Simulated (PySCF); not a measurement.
# The cost of calculations on C7H5O2W

C7H5O2W has 15 atoms, and is taken here with a charge of +2 and with spin multiplicity 4, which need not be its ground state. A run at the CAM-B3LYP level (183 basis functions) finished in 92 s in PySCF, on 4 threads of an Intel Xeon at 2.5 GHz (Skylake/Cascade Lake), building on an earlier run. Every run below took under five minutes.

Neighbour distances: W–C 2.18 to 2.36 Å, C–O 1.14 Å, C–C 1.44 to 1.45 Å, C–H 1.10 Å. Single points with forces, run with PySCF 2.14.0. Settings: W def2-SVP with ECP60, C def2-SVP, H def2-SVP, O def2-SVP (183 functions); unrestricted; density fitting; started from an earlier run. Each one ran with 4 threads of an Intel Xeon at 2.5 GHz (Skylake/Cascade Lake).

| Method | Energy (hartree) | Wall time |
| --- | --- | --- |
| M06-L | −486.26317 | 2.0 min |
| HF | −483.16151 | 26 s |
| CAM-B3LYP | −486.00101 | 92 s |
| ωB97X | −486.15926 | 87 s |

No ratio to M06-L is drawn for CAM-B3LYP or ωB97X, because of a start from an earlier run. ⟨S²⟩ of the unrestricted determinant reaches 3.96, against 3.75 for a pure spin state.

The CAM-B3LYP run was launched with `OMP_NUM_THREADS=4 python run.py`.

Times are wall-clock times, each measured once on a host shared with other jobs, which makes it rough. Results belong to these settings; their convergence is not shown here.
